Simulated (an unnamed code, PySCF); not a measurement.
# How long does PBE0 take for C4H9Al?

C4H9Al (SMILES CC1C[CH]1[AlH2]) has 14 atoms, and is taken here as neutral and with spin multiplicity 1. An NMR calculation at the PBE0/pcSseg-1 level (137 basis functions) finished in 30 s in PySCF, on 1 thread of an Arm Neoverse N1.

Neighbour distances: Al–C 1.98 Å, C–C 1.49 to 1.53 Å, Al–H 1.55 to 1.56 Å, C–H 1.08 to 1.10 Å. Single points, computed with the unnamed code. Hardware for each run: 2 threads of an Intel Xeon Platinum 8488C (Sapphire Rapids).

| Method | Basis | Energy (hartree) | Notes |
| --- | --- | --- | --- |
| r²SCAN-D4 | def2-SVP (119 functions) | −399.89636 | no search from other starts |
| HF | STO-3G (38 functions) | −393.83865 |  |

Neighbour distances: Al–C 1.98 Å, C–C 1.49 to 1.53 Å, Al–H 1.55 to 1.56 Å, C–H 1.08 to 1.10 Å. NMR calculation with field gradients and fields on a grid, computed with PySCF 2.14.0 (with in-house routines). Settings: pcSseg-1 (137 functions); density fitting. PBE0 took 30 s on 1 thread of an Arm Neoverse N1. Result: mean C shielding 170.2 ppm, mean H shielding 29.80 ppm, HOMO–LUMO gap 6.16 eV.

The r²SCAN-D4/def2-SVP run was launched with `dft run input.yaml --threads 2 --pin off --max-ram 4350MiB --events-out events.jsonl --progress --plain --runs-dir runs`.

Each time is the wall time of a single run on a shared host, where other jobs can slow it. The results hold for the settings shown, and need not be converged.
